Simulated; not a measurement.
# How long does CCSD(T) take for C7H5Br?

C7H5Br (SMILES C#CC1=C(Br)CC=C1) has 13 atoms, and is taken here as neutral and with spin multiplicity 1. A run at the CCSD(T)/def2-SVP level (155 basis functions) took 53 s, on 4 threads of an Arm Neoverse V1. Every run below took under a minute.

Neighbour distances: C–Br 1.88 Å, C–C 1.21 to 1.50 Å, C–H 1.07 to 1.11 Å. Single points, run with an electronic-structure code. Each one ran with 4 threads of an Arm Neoverse V1.

| Method | Basis | Energy (hartree) | Correlation energy (hartree) | Wall time | Notes |
| --- | --- | --- | --- | --- | --- |
| MP2 | def2-TZVPP (335 functions) | −2841.76270 | −1.36899 | 12 s | 16 frozen orbitals |
| CCSD(T) | def2-SVP (155 functions) | −2841.00744 | −1.22400 | 53 s | 16 frozen orbitals |

No ratio is drawn from the two times, since the runs differ in settings.

Another geometry was used too. Neighbour distances: C–Br 1.88 Å, C–C 1.20 to 1.49 Å, C–H 1.05 to 1.09 Å. Single point, run with an electronic-structure code. Settings: def2-SVP (155 functions); no search from other starts. r²SCAN-D4 took 2.3 s on 4 threads of an Arm Neoverse V1. Result: energy −2843.12771 hartree.

The CCSD(T)/def2-SVP run was launched with `dft run input.yaml --threads 4 --pin off --max-ram 7830MiB --events-out events.jsonl --progress --plain --runs-dir runs`.

Each time is the wall time of a single run on a host shared with other jobs, which makes it rough. The times of the program are those of a development build of December 2026. Unless noted, its times include a search for a lower state from other starts. Results belong to these settings; their convergence is not shown here.
